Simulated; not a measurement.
# How long does RPA@PBE take for Sb2As?

Sb2As has 3 atoms, and is taken here with a charge of +1 and with spin multiplicity 5, which need not be its ground state. A run at the RPA@PBE/def2-TZVP level (148 basis functions) needed 11 s, on 4 threads of an Intel Xeon at 2.5 GHz, building on an earlier run. Every run below took under a minute.

Neighbour distances: Sb–Sb 3.20 Å, Sb–As 2.69 Å. Single points, computed with an electronic-structure code. Settings: def2-TZVP (148 functions); unrestricted; no search from other starts; core potential; started from an earlier run. Each run used 4 threads of an Intel Xeon at 2.5 GHz.

| Method | Energy (hartree) | Correlation energy (hartree) | Wall time | Notes |
| --- | --- | --- | --- | --- |
| LDA | −2712.06105 | – | 3.8 s |  |
| PBE-D4 | −2715.75540 | – | 6.5 s |  |
| B97M-V | −2715.65711 | – | 16 s |  |
| r²SCAN-D4 | −2716.26749 | – | 11 s |  |
| HF | −2712.49552 | – | 8.0 s |  |
| HSE06-D4 | −2715.83411 | – | 11 s |  |
| PBE0-D4 | −2715.83413 | – | 14 s |  |
| r²SCAN0-D4 | −2716.19267 | – | 15 s |  |
| MP2 | −2713.32690 | −0.83138 | 9.1 s | 17 frozen orbitals |
| RPA@PBE | −2713.61722 | −1.17293 | 11 s | 17 frozen orbitals |

No ratio to PBE-D4 is drawn for the higher levels, because of a start from an earlier run.

The RPA@PBE run was launched with `dft run in.yaml --threads 4 --pin off --events-out ev --progress --plain --max-ram 3916MiB`.

Times are wall-clock times, each measured once on a shared host, where other jobs can slow it. The times of the program are those of a development build of December 2026. The results hold for the settings shown, and need not be converged.
